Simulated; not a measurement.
# Timings for C3H4F2O3: r²SCAN, CCSD(T) and more

C3H4F2O3 (SMILES COC(=O)OC(F)F) has 12 atoms, and is taken here as neutral and with spin multiplicity 1. A run at the CCSD(T)/def2-SVP level (132 basis functions) took 29 s, on 4 threads of an Arm Neoverse V1. Every run below took under a minute.

Neighbour distances: C–F 1.33 to 1.34 Å, C–O 1.20 to 1.43 Å, C–H 1.10 Å. Single points, run with an electronic-structure code. Each run used 4 threads of an Arm Neoverse V1.
- MP2 (def2-TZVPP, 304 functions; 8 frozen orbitals): 6.6 s; energy −541.32505 hartree, correlation energy −1.66919 hartree
- CCSD(T) (def2-SVP, 132 functions; 8 frozen orbitals): 29 s; energy −540.37072 hartree, correlation energy −1.37135 hartree

No ratio is drawn from the two times, since the runs differ in settings.

Another geometry was used too. Neighbour distances: C–F 1.34 Å, C–O 1.19 to 1.43 Å, C–H 1.09 to 1.10 Å. Single point, computed with an electronic-structure code. Settings: def2-SVP (132 functions); no search from other starts. r²SCAN-D4 took 1.6 s on 4 threads of an Arm Neoverse V1. Result: energy −541.43143 hartree.

The CCSD(T)/def2-SVP run was launched with `dft run input.yaml --threads 4 --pin off --max-ram 7830MiB --events-out events.jsonl --progress --plain --runs-dir runs`.

Times are wall-clock times, each measured once on a host shared with other jobs, which makes it rough. The program was a development build of December 2026, and later builds may differ in speed. Unless noted, its times include a search for a lower state from other starts. The results hold for the settings shown, and need not be converged.
